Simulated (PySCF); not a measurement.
What HCTH407 and PBE0 cost for C6H8N2

C6H8N2 (SMILES CCCC(C#N)C#N) has 16 atoms, and is taken here as neutral and with spin multiplicity 1. An NMR calculation at the PBE0/pcSseg-1 level (176 basis functions) finished in 30 s in PySCF, on 1 thread of an Intel Xeon Platinum 8259CL (Cascade Lake).

Neighbour distances: C–N 1.14 Å, C–C 1.45 to 1.54 Å, C–H 1.09 to 1.10 Å. NMR calculations with field gradients, run with PySCF 2.14.0 (with in-house routines). Settings: density fitting.

Method   Basis                     Mean C shielding (ppm)  Mean H shielding (ppm)  HOMO–LUMO gap (eV)  Wall time  Hardware
HCTH407  def2-SVP (152 functions)  140.6                   30.20                   7.23                37 s       1 thread, Intel Xeon Platinum 8259CL (Cascade Lake)
B3LYP    6-31G-J (128 functions)   132.3                   31.18                   9.22                18 s       1 thread, Arm Neoverse V1
PBE0     pcSseg-1 (176 functions)  130.1                   30.03                   9.57                30 s       1 thread, Intel Xeon Platinum 8259CL (Cascade Lake)

No ratio to HCTH407/def2-SVP is drawn for B3LYP/6-31G-J or PBE0/pcSseg-1, since the runs differ in hardware or settings.

Times are wall-clock times, each measured once on a shared host, where other jobs can slow it. Results belong to these settings; their convergence is not shown here.
